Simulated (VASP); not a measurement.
What PBE and r²SCAN cost for Zn12S11F

The system is a supercell of composition Zn12S11F with a charge of +1 per cell. A run at the r²SCAN level (24 atoms, 3×3×2 k mesh) needed 43 min in VASP, with 1 MPI rank on an Intel Xeon.

Cell: 24 atoms, edges of 6.621, 6.621 and 12.520 Å, angles of 90°, 90° and 120°, 19.81 Å³ per atom. Single points with forces and stress, run with VASP 6.6.1. Settings: a 3×3×2 k mesh; no spin polarisation.

Method  Basis                   Largest force (eV/Å)  Wall time  Hardware                                               Notes
PBE     PAW (F, S, Zn), 520 eV  0.019                 16 min     1 MPI rank, Intel Xeon Platinum 8259CL (Cascade Lake)
r²SCAN  PAW (F, S, Zn), 580 eV  0.070                 43 min     1 MPI rank, Intel Xeon                                 also field gradients

No cost ratio is given, since the runs differ in hardware and settings. The time of r²SCAN includes a first step with PBE, which took 14 min.

Each step of the r²SCAN run was launched with:
    mpirun -np 1 vasp_std > vasp.out

Times are wall-clock times, each measured once on a shared host, where other jobs can slow it. The results hold for the settings shown, and need not be converged.
